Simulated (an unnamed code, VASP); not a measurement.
# How long does r²SCAN take for SiN?

The system is a crystal of composition SiN. A relaxation of cell and atoms at the r²SCAN level (4 atoms, 18×18×8 k mesh) took 40 s in the unnamed code, on 2 threads of an Intel Xeon Platinum 8488C (Sapphire Rapids).

Starting cell: 4 atoms, space group P6_3mc, edges of 2.809, 2.809 and 5.657 Å, angles of 90°, 90° and 120°, 9.66 Å³ per atom. Relaxation of cell and atoms, computed with the unnamed code. Settings: plane waves to 500 eV with PAW; an 18×18×8 k mesh; no spin polarisation. r²SCAN took 40 s on 2 threads of an Intel Xeon Platinum 8488C (Sapphire Rapids). Result: relaxed volume 9.60 Å³/atom, no gap.

Starting cell: 4 atoms, space group P6_3mc, edges of 2.834, 2.834 and 5.709 Å, angles of 90°, 90° and 120°, 9.93 Å³ per atom. Relaxation of cell and atoms, run with VASP 6.6.1. Settings: plane waves to 600 eV with PAW (N, Si); an 18×18×8 k mesh; no spin polarisation; PBE. Result: relaxed volume 9.88 Å³/atom, no gap.

The r²SCAN run was launched with `dft run input.yaml --threads 2 --pin off --max-ram 5120MiB --backend cpu --events-out ev --progress --plain --runs-dir out`.

Times are wall-clock times, each measured once on a host shared with other jobs, which makes it rough. The times of the unnamed code are those of a development build of December 2026. Results belong to these settings; their convergence is not shown here.
